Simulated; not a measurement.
# The cost of calculations on Si2H3SO

Si2H3SO (SMILES [SiH3]O[Si]=S) has 7 atoms, and is taken here as neutral and with spin multiplicity 2. A run at the CCSD(T)/def2-SVP level (83 basis functions) finished in 8.1 s, on 2 threads of an Arm Neoverse V1.

Neighbour distances: Si–S 1.97 Å, Si–O 1.64 to 1.68 Å, Si–H 1.49 Å. Single points, computed with an electronic-structure code. Settings: unrestricted. Hardware for each run: 2 threads of an Arm Neoverse V1.

| Method | Basis | Energy (hartree) | Correlation energy (hartree) | Dipole (D) | Wall time | Notes |
| --- | --- | --- | --- | --- | --- | --- |
| PBE0 | def2-TZVPD (199 functions) | −1053.86525 | – | 2.61 | 11 s | also forces |
| MP2 | def2-TZVPP (199 functions) | −1052.76678 | −0.61366 | – | 7.8 s | 16 frozen orbitals |
| CCSD(T) | def2-SVP (83 functions) | −1052.23581 | −0.53337 | – | 8.1 s | 16 frozen orbitals |

No ratio to PBE0/def2-TZVPD is drawn for MP2/def2-TZVPP or CCSD(T)/def2-SVP, since the runs differ in settings.

Another geometry was used too. Neighbour distances: Si–S 2.01 Å, Si–O 1.60 to 1.64 Å, Si–H 1.46 Å. Single point, computed with an electronic-structure code. Settings: def2-SVP (83 functions); unrestricted; no search from other starts. r²SCAN-D4 took 2.6 s on 2 threads of an Arm Neoverse V1. Result: energy −1053.77154 hartree.

The CCSD(T)/def2-SVP run was launched with `dft run input.yaml --threads 2 --pin off --max-ram 4350MiB --events-out events.jsonl --progress --plain --runs-dir runs`.

Each time is the wall time of a single run on a shared host, where other jobs can slow it. The times of the program are those of a development build of December 2026. Unless noted, its times include a search for a lower state from other starts. Results belong to these settings; their convergence is not shown here.
